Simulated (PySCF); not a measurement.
GdN4H12: results and run times by method

GdN4H12 has 17 atoms, and is taken here with a charge of +3 and with spin multiplicity 1. A run at the B3LYP level (149 basis functions) finished in 9.2 s in PySCF, on 4 threads of an Intel Xeon Platinum 8488C (Sapphire Rapids), building on an earlier run. Every run below took under a minute.

Neighbour distances: Gd–N 2.47 Å, N–H 1.04 Å. Single points with forces, computed with PySCF 2.14.0. Settings: Gd lcecp-1-SVP with ECP53, N def2-SVP, H def2-SVP (149 functions); density fitting; 7 f electrons in the core, outside the multiplicity; started from an earlier run. Each one ran with 4 threads of an Intel Xeon Platinum 8488C (Sapphire Rapids).

Method     Energy (hartree)  HOMO–LUMO gap (eV)  Wall time
revPBE     −261.03541        6.36                8.9 s
B3LYP      −261.08475        8.22                9.2 s
CAM-B3LYP  −260.92020        11.36               10 s
TPSSh      −261.07165        7.61                15 s

No ratio to revPBE is drawn for B3LYP, CAM-B3LYP or TPSSh, because of a start from an earlier run.

The B3LYP run was launched with:
    OMP_NUM_THREADS=4 python run.py

Times are wall-clock times, each measured once on a shared host, where other jobs can slow it. The results hold for the settings shown, and need not be converged.
